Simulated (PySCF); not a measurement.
# How long does PBE0 take for C3H3NS?

C3H3NS (SMILES c1cnsc1) has 8 atoms, and is taken here as neutral and with spin multiplicity 1. An NMR calculation at the PBE0/pcSseg-2 level (229 basis functions) took 19 s in PySCF, on 1 thread of an Intel Xeon 6975P-C (Granite Rapids). Every run below took under a minute.

Neighbour distances include: N–S 1.64 Å, C–S 1.69 Å, C–N 1.31 Å, C–C 1.37 to 1.41 Å. NMR calculations, computed with PySCF 2.14.0 (with in-house routines). Settings: pcSseg-2 (229 functions); density fitting. Each run used 1 thread of an Intel Xeon 6975P-C (Granite Rapids).

| Method | Mean C shielding (ppm) | Mean H shielding (ppm) | HOMO–LUMO gap (eV) | Wall time | Notes |
| --- | --- | --- | --- | --- | --- |
| KT3 | 44.5 | 23.44 | 4.75 | 20 s |  |
| B97-2 | 36.5 | 23.34 | 6.32 | 15 s |  |
| PBE0 | 34.1 | 23.17 | 6.62 | 19 s | also field gradients and fields on a grid |
| ωB97X-D | 31.8 | 23.29 | 10.15 | 19 s |  |

On like hardware and at like settings, ωB97X-D took about as long as KT3. No ratio to KT3 is drawn for PBE0, since the runs differ in settings.

Times are wall-clock times, each measured once on a host shared with other jobs, which makes it rough. Results belong to these settings; their convergence is not shown here.
